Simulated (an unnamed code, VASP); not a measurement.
# The cost of calculations on W4Mo4

The system is an interface cell of composition W4Mo4. A run at the r²SCAN level (8 atoms, 13×13×2 k mesh) finished in 48 min in VASP, with 1 MPI rank on an Intel Xeon.

Cell: 8 atoms, edges of 2.744, 2.744 and 21.883 Å, angles of 70.5°, 70.5° and 109.5°. Single point with forces and stress, computed with VASP 6.6.1. Settings: plane waves to 440 eV with PAW (Mo_sv, W_sv); a 13×13×2 k mesh; no spin polarisation. r²SCAN took 48 min with 1 MPI rank on an Intel Xeon. Result: no gap, largest force 0.009 eV/Å.

The time of r²SCAN includes a first step with PBE, which took 13 min.

Another structure of this composition: 8 atoms, edges of 2.757, 2.757 and 28.107 Å, angles of 90°, 90° and 109.5°. Single point with forces and fields on a grid, computed with the unnamed code. Settings: plane waves to 420 eV with PAW (an earlier set); a 20×20×1 k mesh; no spin polarisation; PBE. Result: no gap, largest force 0.039 eV/Å.

Another structure of this composition, at the start: 8 atoms, edges of 2.744, 2.744 and 21.866 Å, angles of 70.5°, 70.5° and 109.5°. Relaxation of the atoms and part of the cell, run with the unnamed code. Further output: populations. Settings: plane waves to 500 eV with PAW; a 13×13×2 k mesh; no spin polarisation; r²SCAN. Result: no gap.

Each step of the r²SCAN (VASP) run was launched with `mpirun -np 1 vasp_std > vasp.out`.

Times are wall-clock times, each measured once on a host shared with other jobs, which makes it rough. Results belong to these settings; their convergence is not shown here.
